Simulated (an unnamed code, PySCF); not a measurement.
# What PBE cost for CH8GeOSi2

CH8GeOSi2 (SMILES C1[O][GeH2][SiH2][SiH2]1) has 13 atoms, and is taken here as neutral and with spin multiplicity 1. A run at the CCSD(T)/def2-SVP level (136 basis functions) finished in the unnamed code, on 4 threads of an Arm Neoverse V1.

Neighbour distances include: Ge–Si 2.40 Å, Ge–O 1.81 Å, Si–Si 2.35 Å, Si–C 1.93 Å. NMR calculations, run with PySCF 2.14.0 (with in-house routines). Settings: pcSseg-1 (163 functions); density fitting. Each run used 1 thread of an Arm Neoverse V1.

| Method | Mean C shielding (ppm) | Mean H shielding (ppm) | HOMO–LUMO gap (eV) | Wall time |
| --- | --- | --- | --- | --- |
| KT3 | 126.2 | 27.30 | 4.66 | 26 s |
| PBE | 121.5 | 26.97 | 4.52 | 26 s |
| B3LYP | 122.9 | 27.36 | 6.18 | 17 s |
| PBE0 | 129.5 | 27.18 | 6.58 | 17 s |
| WP04 | 115.5 | 27.97 | 6.02 | 17 s |

With matching settings and hardware, PBE0 took about 0.65 times as long as PBE. A ratio under one can come from fewer iterations or a quieter host.

Another geometry was used too. Neighbour distances include: Ge–Si 2.41 Å, Ge–O 1.82 Å, Si–Si 2.36 Å, Si–C 1.93 Å. Single points, run with the unnamed code. Each one ran with 4 threads of an Arm Neoverse V1.

| Method | Basis | Energy (hartree) | Correlation energy (hartree) | Notes |
| --- | --- | --- | --- | --- |
| MP2 | def2-TZVPP (306 functions) | −2771.59702 | −0.90938 | 21 frozen orbitals |
| CCSD(T) | def2-SVP (136 functions) | −2770.91182 | −0.83159 | 21 frozen orbitals |

Another geometry was used too. Neighbour distances include: Ge–Si 2.36 Å, Ge–O 1.79 Å, Si–Si 2.33 Å, Si–C 1.93 Å. Single point, computed with the unnamed code. Settings: def2-SVP (136 functions); no search from other starts; r²SCAN-D4 on 4 threads of an Arm Neoverse V1. Result: energy −2773.47374 hartree.

The CCSD(T)/def2-SVP run was launched with `dft run input.yaml --threads 4 --pin off --max-ram 7830MiB --events-out events.jsonl --progress --plain --runs-dir runs`.

Each time is the wall time of a single run on a host shared with other jobs, which makes it rough. The unnamed code was a development build of December 2026. The results hold for the settings shown, and need not be converged.
